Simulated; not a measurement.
# How long does r²SCAN take for PtHg?

The system is a crystal of composition PtHg. A relaxation of cell and atoms at the r²SCAN level (2 atoms, 14×14×12 k mesh) needed 6.1 min, on 1 thread of an Intel Xeon at 2.5 GHz (Skylake/Cascade Lake). Every run below took under ten minutes.

Starting cell: 2 atoms, space group P4/mmm, edges of 2.971, 2.971 and 3.825 Å, angles of 90°, 16.88 Å³ per atom. Relaxations of cell and atoms, computed with an electronic-structure code. Settings: a 14×14×12 k mesh; no spin polarisation.
- LDA (plane waves to 420 eV with PAW): 43 s on 1 thread of an Arm Neoverse V2; relaxed volume 16.74 Å³/atom, no gap
- PBEsol (plane waves to 420 eV with PAW): 45 s on 1 thread of an Arm Neoverse V2; relaxed volume 17.16 Å³/atom, no gap
- r²SCAN (plane waves to 500 eV with PAW; also fields on a grid): 6.1 min on 1 thread of an Intel Xeon at 2.5 GHz (Skylake/Cascade Lake); relaxed volume 17.59 Å³/atom, no gap

No ratio to LDA is drawn for r²SCAN, since the runs differ in hardware and settings.

The r²SCAN run was launched with `dft run input.yaml --threads 1 --pin off --max-ram 2560MiB --backend cpu --events-out ev --progress --plain --runs-dir out`.

Times are wall-clock times, each measured once on a shared host, where other jobs can slow it. The program was a development build of December 2026, and later builds may differ in speed. The results hold for the settings shown, and need not be converged.
